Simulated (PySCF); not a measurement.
# C2H5NO2Si at 5 levels of theory: results, times and hardware

C2H5NO2Si (SMILES NC(=O)[SiH2]C=O) has 11 atoms, and is taken here as neutral and with spin multiplicity 1. An NMR calculation at the B3LYP/pcSseg-2 level (293 basis functions) needed 39 s in PySCF, on 1 thread of an Arm Neoverse V2. Every run below took under a minute.

Neighbour distances include: Si–C 1.93 to 1.94 Å, C–O 1.21 to 1.22 Å, C–N 1.35 Å, Si–H 1.49 Å. NMR calculations, run with PySCF 2.14.0 (with in-house routines). Settings: pcSseg-2 (293 functions); density fitting. Each one ran with 1 thread of an Arm Neoverse V2.
- B97-D: 47 s; mean C shielding −33.1 ppm, mean H shielding 24.55 ppm, HOMO–LUMO gap 2.55 eV
- PBE: 47 s; mean C shielding −39.9 ppm, mean H shielding 24.22 ppm, HOMO–LUMO gap 2.44 eV
- B3LYP: 39 s; mean C shielding −42.6 ppm, mean H shielding 24.56 ppm, HOMO–LUMO gap 4.53 eV
- BHandHLYP: 38 s; mean C shielding −39.3 ppm, mean H shielding 24.70 ppm, HOMO–LUMO gap 7.64 eV
- PBE0: 38 s; mean C shielding −37.7 ppm, mean H shielding 24.36 ppm, HOMO–LUMO gap 5.00 eV

At the same numerical settings on the same kind of machine, PBE0 took about 0.81 times as long as PBE. A ratio under one can come from fewer iterations or a quieter host.

Times are wall-clock times, each measured once on a shared host, where other jobs can slow it. Results belong to these settings; their convergence is not shown here.
